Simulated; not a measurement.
# EuPd3S4 at 2 levels of theory: results, times and hardware

The system is a crystal of composition EuPd3S4. A run at the r²SCAN level (16 atoms, 5×5×5 k mesh) finished in 86 s, on 4 threads of an Arm Neoverse V1.

Cell: 16 atoms, space group Pm-3n, edges of 6.710 Å, angles of 90°, 18.88 Å³ per atom. Single points with forces, stress and populations, computed with an electronic-structure code. Settings: spin-polarised.

| Method | Basis | k mesh | Gap (eV) | Pressure (GPa) | Net moment (μB) | Wall time | Hardware | Notes |
| --- | --- | --- | --- | --- | --- | --- | --- | --- |
| PBE | PAW, 420 eV | 4×4×4 | none | 1.1 | 13.10 | 1.9 min | 1 thread, Arm Neoverse V1 |  |
| r²SCAN | PAW (an earlier set), 500 eV | 5×5×5 | none | 0.1 | 13.06 | 86 s | 4 threads, Arm Neoverse V1 | also field gradients |

No cost ratio is given, since the runs differ in hardware and settings.

The r²SCAN run was launched with `dft run input.yaml --threads 4 --pin off --max-ram 10240MiB --backend cpu --events-out ev --progress --plain --runs-dir out`.

Times are wall-clock times, each measured once on a shared host, where other jobs can slow it. The times of the program are those of a development build of December 2026. With spin, its times can include a search for a lower state. Some runs may not have reached the lowest state. Results belong to these settings; their convergence is not shown here.
